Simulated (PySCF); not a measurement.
# Timings for C5H9F3OSi: ωB97X-D and PBE0

C5H9F3OSi (SMILES FC(F)(F)[SiH]1CCOCC1) has 19 atoms, and is taken here as neutral and with spin multiplicity 1. An NMR calculation at the PBE0/pcSseg-1 level (222 basis functions) took 80 s in PySCF, on 1 thread of an Arm Neoverse N1. Every run below took under five minutes.

Neighbour distances include: Si–C 1.88 to 1.93 Å, C–F 1.34 to 1.35 Å, C–O 1.40 Å, C–C 1.53 Å. NMR calculations, run with PySCF 2.14.0 (with in-house routines). Settings: pcSseg-1 (222 functions); density fitting. Hardware for each run: 1 thread of an Arm Neoverse N1.
- PBE0 (continuum solvent, water; also field gradients): 80 s; mean C shielding 126.9 ppm, mean H shielding 28.61 ppm, HOMO–LUMO gap 8.52 eV
- ωB97X-D: 96 s; mean C shielding 127.3 ppm, mean H shielding 28.91 ppm, HOMO–LUMO gap 12.05 eV

No ratio is drawn from the two times, since the runs differ in settings.

Each time is the wall time of a single run on a shared host, where other jobs can slow it. The results hold for the settings shown, and need not be converged.
